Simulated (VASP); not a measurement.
# TiZn3N3: results and run times by method

The system is a crystal of composition TiZn3N3. A run at the r²SCAN level (7 atoms, 8×8×8 k mesh) finished in 7.1 min in VASP, with 1 MPI rank on an AMD EPYC (Zen 5). Every run below took under ten minutes.

Cell: 7 atoms, space group Pm-3m, edges of 4.278 Å, angles of 90°, 11.18 Å³ per atom. Single points, computed with VASP 6.6.1. Settings: no spin polarisation.

| Method | Basis | k mesh | Gap (eV) | Pressure (GPa) | Wall time | Hardware | Notes |
| --- | --- | --- | --- | --- | --- | --- | --- |
| PBE | PAW (N, Ti_sv, Zn), 600 eV | 6×6×6 | none | 0.2 | 65 s | 1 MPI rank, Intel Xeon |  |
| r²SCAN | PAW (N, Ti_sv, Zn), 660 eV | 8×8×8 | none | −4.2 | 7.1 min | 1 MPI rank, AMD EPYC (Zen 5) | also fields on a grid |

No cost ratio is given, since the runs differ in hardware and settings. The time of r²SCAN includes a first step with PBE, which took 1.8 min.

Each step of the r²SCAN run was launched with `mpirun -np 1 vasp_std > vasp.out`.

Each time is the wall time of a single run on a shared host, where other jobs can slow it. Results belong to these settings; their convergence is not shown here.
